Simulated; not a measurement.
# Timings for C6HMoNO5: PBE, CCSD(T) and more

C6HMoNO5 has 14 atoms, and is taken here as neutral and with spin multiplicity 3, which need not be its ground state. A run at the CCSD(T)/def2-SVP level (204 basis functions) took 39 s, on one NVIDIA H100 GPU and 2 threads of an AMD EPYC 7R13 (Zen 3), building on an earlier run. Every run below took under a minute.

Neighbour distances: Mo–C 2.04 to 2.32 Å, C–O 1.16 to 1.17 Å, C–N 1.18 Å, N–H 1.01 Å. Single points, computed with an electronic-structure code. Settings: unrestricted; no search from other starts.

| Method | Basis | Energy (hartree) | Correlation energy (hartree) | Wall time | Hardware | Notes |
| --- | --- | --- | --- | --- | --- | --- |
| BLYP-D4 | def2-TZVP (418 functions) | −728.55910 | – | 8.5 s | 1 × NVIDIA H100 + 2 threads, AMD EPYC 7R13 (Zen 3) | density fitting; core potential; started from an earlier run |
| PBE-D4 | def2-TZVP (418 functions) | −727.97238 | – | 7.0 s | 1 × NVIDIA H100 + 2 threads, AMD EPYC 7R13 (Zen 3) | density fitting; core potential; started from an earlier run |
| r²SCAN-D4 | def2-TZVP (418 functions) | −728.33467 | – | 7.0 s | 1 × NVIDIA H100 + 2 threads, AMD EPYC 7R13 (Zen 3) | density fitting; core potential; started from an earlier run |
| HF | STO-3G (88 functions) | −4583.77795 | – | 7.5 s | 2 threads, AMD EPYC 7R13 (Zen 3) |  |
| HSE06-D4 | def2-TZVP (418 functions) | −727.84105 | – | 10 s | 1 × NVIDIA H100 + 2 threads, AMD EPYC 7R13 (Zen 3) | density fitting; core potential; started from an earlier run |
| PBE0-D4 | def2-TZVP (418 functions) | −727.87126 | – | 10 s | 1 × NVIDIA H100 + 2 threads, AMD EPYC 7R13 (Zen 3) | density fitting; core potential; started from an earlier run |
| r²SCAN0-D4 | def2-TZVP (418 functions) | −728.13855 | – | 14 s | 1 × NVIDIA H100 + 2 threads, AMD EPYC 7R13 (Zen 3) | density fitting; core potential; started from an earlier run |
| MP2 | def2-TZVP (418 functions) | −727.04384 | −2.70433 | 7.5 s | 1 × NVIDIA H100 + 2 threads, AMD EPYC 7R13 (Zen 3) | 12 frozen orbitals; core potential; started from an earlier run |
| RPA@PBE | def2-TZVP (418 functions) | −728.13682 | −3.99142 | 14 s | 1 × NVIDIA H100 + 2 threads, AMD EPYC 7R13 (Zen 3) | 12 frozen orbitals; core potential; started from an earlier run |
| CCSD(T) | def2-SVP (204 functions) | −725.80201 | −2.28130 | 39 s | 1 × NVIDIA H100 + 2 threads, AMD EPYC 7R13 (Zen 3) | 12 frozen orbitals; core potential; started from an earlier run |

No ratio to PBE-D4/def2-TZVP is drawn for the higher levels, because of different settings or a start from an earlier run.

The CCSD(T)/def2-SVP run was launched with `dft run in.yaml --threads 2 --pin off --events-out ev --progress --plain --max-ram 32768MiB --backend cuda --devices 0, --max-vram 18GiB`.

Times are wall-clock times, each measured once on a host shared with other jobs, which makes it rough. Other jobs may have used the GPU too. The program was a development build of December 2026, and later builds may differ in speed. Results belong to these settings; their convergence is not shown here.
